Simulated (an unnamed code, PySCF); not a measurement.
# CH5NOSi: results and run times by method

CH5NOSi (SMILES C=N[SiH2]O) has 9 atoms, and is taken here as neutral and with spin multiplicity 1. A run at the MP2/def2-TZVPP level (205 basis functions) finished in 3.3 s in the unnamed code, on 2 threads of an Arm Neoverse V2.

Neighbour distances include: Si–O 1.66 Å, Si–N 1.75 Å, C–N 1.26 Å, Si–H 1.49 Å. Single points, computed with the unnamed code. Each run used 2 threads of an Arm Neoverse V2.

| Method | Basis | Energy (hartree) | Correlation energy (hartree) | HOMO–LUMO gap (eV) | Dipole (D) | Wall time | Notes |
| --- | --- | --- | --- | --- | --- | --- | --- |
| PBE0 | def2-TZVPD (202 functions) | −460.38068 | – | 6.12 | 1.24 | 5.1 s | also forces |
| MP2 | def2-TZVPP (205 functions) | −459.87694 | −0.72306 | – | – | 3.3 s | 8 frozen orbitals |
| CCSD(T) | def2-SVP (85 functions) | −459.46730 | −0.63244 | – | – | 3.6 s | 8 frozen orbitals |

No ratio to PBE0/def2-TZVPD is drawn for MP2/def2-TZVPP or CCSD(T)/def2-SVP, since the runs differ in settings.

Neighbour distances include: Si–O 1.66 Å, Si–N 1.75 Å, C–N 1.26 Å, Si–H 1.49 Å. NMR calculations, run with PySCF 2.14.0 (with in-house routines). Settings: pcSseg-2 (221 functions); density fitting. Each run used 1 thread of an Arm Neoverse V2.

| Method | Mean C shielding (ppm) | Mean H shielding (ppm) | HOMO–LUMO gap (eV) |
| --- | --- | --- | --- |
| PBE | 2.3 | 25.22 | 3.64 |
| B3LYP | 2.8 | 25.59 | 5.68 |

Another geometry was used too. Neighbour distances include: Si–O 1.62 Å, Si–N 1.74 Å, C–N 1.25 Å, Si–H 1.46 Å. Single point, computed with the unnamed code. Settings: def2-SVP (85 functions); no search from other starts. r²SCAN-D4 took 2.0 s on 2 threads of an Arm Neoverse V2. Result: energy −460.25773 hartree, HOMO–LUMO gap 4.07 eV.

The MP2/def2-TZVPP run was launched with `dft run input.yaml --threads 2 --pin off --max-ram 5220MiB --events-out events.jsonl --progress --plain --runs-dir runs`.

Times are wall-clock times, each measured once on a shared host, where other jobs can slow it. The unnamed code was a development build of December 2026, and later builds may differ in speed. Unless noted, its times include a search for a lower state from other starts. Results belong to these settings; their convergence is not shown here.
